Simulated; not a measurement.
# The cost of calculations on InSi2H4

InSi2H4 (SMILES [SiH2][SiH2][In]) has 7 atoms, and is taken here as neutral and with spin multiplicity 2. A run at the CCSD(T)/def2-SVP level (82 basis functions) needed 9.9 s, on 1 thread of an AMD EPYC 9R45 (Zen 5). Every run below took under a minute.

Neighbour distances: In–Si 2.97 Å, Si–Si 2.33 Å, Si–H 1.51 to 1.54 Å. Single points, computed with an electronic-structure code. Settings: unrestricted; core potential. Each run used 1 thread of an AMD EPYC 9R45 (Zen 5).
- PBE0 (def2-TZVPD, 178 functions; also forces): 8.4 s; energy −771.25592 hartree, dipole 2.80 D
- MP2 (def2-TZVPP, 190 functions; 14 frozen orbitals): 9.9 s; energy −769.88686 hartree, correlation energy −0.50689 hartree
- CCSD(T) (def2-SVP, 82 functions; 14 frozen orbitals): 9.9 s; energy −769.49594 hartree, correlation energy −0.32401 hartree

No ratio to PBE0/def2-TZVPD is drawn for MP2/def2-TZVPP or CCSD(T)/def2-SVP, since the runs differ in settings.

The CCSD(T)/def2-SVP run was launched with `dft run input.yaml --threads 1 --pin off --max-ram 2610MiB --events-out events.jsonl --progress --plain --runs-dir runs`.

Each time is the wall time of a single run on a host shared with other jobs, which makes it rough. The times of the program are those of a development build of December 2026. Unless noted, its times include a search for a lower state from other starts. The results hold for the settings shown, and need not be converged.
